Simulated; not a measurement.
In4Sb3: results and run times by method

In4Sb3 has 7 atoms, and is taken here as neutral and with spin multiplicity 2. A run at the MP2/def2-SVP level (182 basis functions) finished in 23 s, on 4 threads of an Arm Neoverse V2, building on an earlier run. Every run below took under five minutes.

Neighbour distances: Sb–Sb 2.89 to 2.96 Å, In–Sb 3.05 to 3.43 Å, In–In 3.19 Å. Single points, computed with an electronic-structure code. Settings: unrestricted; no search from other starts; core potential. Each run used 4 threads of an Arm Neoverse V2.

Method     Basis                      Energy (hartree)  Correlation energy (hartree)  Wall time  Notes
BLYP-D4    def2-TZVP (350 functions)  −1481.32712       –                             26 s       started from an earlier run
PBE-D4     def2-TZVP (350 functions)  −1481.63700       –                             25 s       started from an earlier run
r²SCAN-D4  def2-TZVP (350 functions)  −1482.15937       –                             53 s       started from an earlier run
PBE0-D4    def2-TZVP (350 functions)  −1481.63450       –                             68 s       started from an earlier run
PBE0-DH    def2-SVPD (224 functions)  −1480.85482       –                             2.7 min    28 frozen orbitals; also forces
MP2        def2-SVP (182 functions)   −1475.48383       −0.68509                      23 s       28 frozen orbitals; started from an earlier run

No ratio to PBE-D4/def2-TZVP is drawn for the higher levels, because of different settings or a start from an earlier run. ⟨S²⟩ of the unrestricted determinant reaches 0.95, against 0.75 for a pure spin state.

The MP2/def2-SVP run was launched with:
    dft run in.yaml --threads 4 --pin off --events-out ev --progress --plain --max-ram 6963MiB

Times are wall-clock times, each measured once on a host shared with other jobs, which makes it rough. The program was a development build of December 2026, and later builds may differ in speed. Results belong to these settings; their convergence is not shown here.
